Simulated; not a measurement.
# The cost of calculations on C6H5N

C6H5N (SMILES N#CC=C1C=CC1) has 12 atoms, and is taken here as neutral and with spin multiplicity 1. A run at the r²SCAN-D4/def2-SVP level (123 basis functions) needed 1.4 s, on 2 threads of an Intel Xeon Platinum 8488C (Sapphire Rapids). Every run below took under ten seconds.

Neighbour distances: C–N 1.15 Å, C–C 1.33 to 1.52 Å, C–H 1.07 to 1.09 Å. Single points, run with an electronic-structure code. Hardware for each run: 2 threads of an Intel Xeon Platinum 8488C (Sapphire Rapids).

| Method | Basis | Energy (hartree) | Wall time | Notes |
| --- | --- | --- | --- | --- |
| r²SCAN-D4 | def2-SVP (123 functions) | −285.92005 | 1.4 s | no search from other starts |
| HF | STO-3G (40 functions) | −280.95389 | 0.20 s |  |

No cost ratio is given, since the runs differ in settings.

The r²SCAN-D4/def2-SVP run was launched with `dft run input.yaml --threads 2 --pin off --max-ram 4350MiB --events-out events.jsonl --progress --plain --runs-dir runs`.

Times are wall-clock times, each measured once on a shared host, where other jobs can slow it. The program was a development build of December 2026, and later builds may differ in speed. Unless noted, its times include a search for a lower state from other starts. Results belong to these settings; their convergence is not shown here.
